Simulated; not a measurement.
# AlSiNH6Cl: results and run times by method

AlSiNH6Cl has 10 atoms, and is taken here with a charge of +1 and with spin multiplicity 1. A run at the r²SCAN-D4/def2-SVP level (98 basis functions) needed 0.86 s, on 2 threads of an Intel Xeon 6975P-C (Granite Rapids).

Neighbour distances include: Si–Cl 2.08 Å, Al–Cl 2.36 Å, Al–Si 2.54 Å, Al–N 2.02 Å. Single points, run with an electronic-structure code. Hardware for each run: 2 threads of an Intel Xeon 6975P-C (Granite Rapids).
- r²SCAN-D4 (def2-SVP, 98 functions; no search from other starts): 0.86 s; energy −1049.76224 hartree, HOMO–LUMO gap 2.11 eV
- HF (STO-3G, 38 functions): 0.10 s; energy −1036.31033 hartree

No cost ratio is given, since the runs differ in settings.

The r²SCAN-D4/def2-SVP run was launched with `dft run input.yaml --threads 2 --pin off --max-ram 4350MiB --events-out events.jsonl --progress --plain --runs-dir runs`.

Times are wall-clock times, each measured once on a host shared with other jobs, which makes it rough. The program was a development build of December 2026, and later builds may differ in speed. Unless noted, its times include a search for a lower state from other starts. Results belong to these settings; their convergence is not shown here.
